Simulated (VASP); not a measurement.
# How long does r²SCAN take for NdB?

The system is a crystal of composition NdB. A run at the r²SCAN level (2 atoms, 10×10×10 k mesh) took 11 min in VASP, with 1 MPI rank on an AMD EPYC (Zen 5).

Cell: 2 atoms, space group Fm-3m, edges of 3.883 Å, angles of 60°, 20.70 Å³ per atom. Single points with populations and fields on a grid, run with VASP 6.6.1. Settings: spin-polarised. Each one ran with 1 MPI rank on an AMD EPYC (Zen 5).
- PBE (plane waves to 600 eV with PAW (B, Nd); 6×6×6 mesh): 69 s; no gap, pressure −0.2 GPa, net moment 4.40 μB
- r²SCAN (plane waves to 800 eV with PAW (B, Nd); 10×10×10 mesh): 11 min; no gap, pressure 3.0 GPa, net moment 4.94 μB

No cost ratio is given, since the runs differ in settings. The time of r²SCAN includes a first step with PBE, which took 4.1 min.

Each step of the r²SCAN run was launched with `mpirun -np 1 vasp_std > vasp.out`.

Times are wall-clock times, each measured once on a shared host, where other jobs can slow it. Some runs may not have reached the lowest state. Results belong to these settings; their convergence is not shown here.
